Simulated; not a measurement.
How long does HSE06 take for CaF2?

The system is a periodic cell of composition CaF2. A run at the HSE06 level (96 atoms, 1×1×1 shifted k mesh) took 17 min, on 7 threads of an Arm Neoverse V2.

Cell: 96 atoms, space group P1, edges of 10.485 Å, angles of 90°, 12.01 Å³ per atom. Single points with forces, populations and analysis of states, run with an electronic-structure code. Settings: plane waves to 420 eV with PAW; a 1×1×1 shifted k mesh; no spin polarisation; symmetry off. Each run used 7 threads of an Arm Neoverse V2.

Method  Gap (eV)  Largest force (eV/Å)  Wall time  Notes
PBEsol  4.82      12.296                73 s       also stress
HSE06   6.98      12.800                17 min

No ratio is drawn from the two times, since the runs differ in settings. From PBEsol to HSE06 the gap goes from 4.82 to 6.98 eV. The forces show that the atoms are well away from equilibrium.

Times are wall-clock times, each measured once on a shared host, where other jobs can slow it. The program was a development build of December 2026, and later builds may differ in speed. Gaps are read on the k mesh, which can miss the band edges. The results hold for the settings shown, and need not be converged.
